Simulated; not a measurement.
How long does r²SCAN take for SiN3H3?

SiN3H3 (SMILES N=[Si]1NN1) has 7 atoms, and is taken here as neutral and with spin multiplicity 1. A run at the r²SCAN-D4/def2-SVP level (75 basis functions) needed 1.0 s, on 2 threads of an Arm Neoverse V2. Every run below took under ten seconds.

Neighbour distances: Si–N 1.61 to 1.72 Å, N–N 1.54 Å, N–H 1.01 Å. Single points, computed with an electronic-structure code. Hardware for each run: 2 threads of an Arm Neoverse V2.

Method     Basis                    Energy (hartree)  Wall time  Notes
r²SCAN-D4  def2-SVP (75 functions)  −455.10918        1.0 s      no search from other starts
HF         STO-3G (27 functions)    −448.37304        0.08 s

No cost ratio is given, since the runs differ in settings.

The r²SCAN-D4/def2-SVP run was launched with:
    dft run input.yaml --threads 2 --pin off --max-ram 4350MiB --events-out events.jsonl --progress --plain --runs-dir runs

Each time is the wall time of a single run on a host shared with other jobs, which makes it rough. The program was a development build of December 2026, and later builds may differ in speed. Unless noted, its times include a search for a lower state from other starts. Results belong to these settings; their convergence is not shown here.
